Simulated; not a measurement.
# Timings for CH5BeNS: HF and r²SCAN

CH5BeNS (SMILES C[S+]1[BeH-][NH]1) has 9 atoms, and is taken here as neutral and with spin multiplicity 1. A run at the r²SCAN-D4/def2-SVP level (80 basis functions) needed 1.2 s, on 2 threads of an AMD EPYC 7R43 (Zen 3). Every run below took under ten seconds.

Neighbour distances include: N–S 1.68 Å, C–S 1.83 Å, Be–S 2.10 Å, Be–N 1.52 Å. Single points, run with an electronic-structure code. Hardware for each run: 2 threads of an AMD EPYC 7R43 (Zen 3).

| Method | Basis | Energy (hartree) | Wall time | Notes |
| --- | --- | --- | --- | --- |
| r²SCAN-D4 | def2-SVP (80 functions) | −508.49153 | 1.2 s | no search from other starts |
| HF | STO-3G (29 functions) | −501.69226 | 0.20 s |  |

No cost ratio is given, since the runs differ in settings.

The r²SCAN-D4/def2-SVP run was launched with `dft run input.yaml --threads 2 --pin off --max-ram 4350MiB --events-out events.jsonl --progress --plain --runs-dir runs`.

Each time is the wall time of a single run on a shared host, where other jobs can slow it. The times of the program are those of a development build of December 2026. Unless noted, its times include a search for a lower state from other starts. Results belong to these settings; their convergence is not shown here.
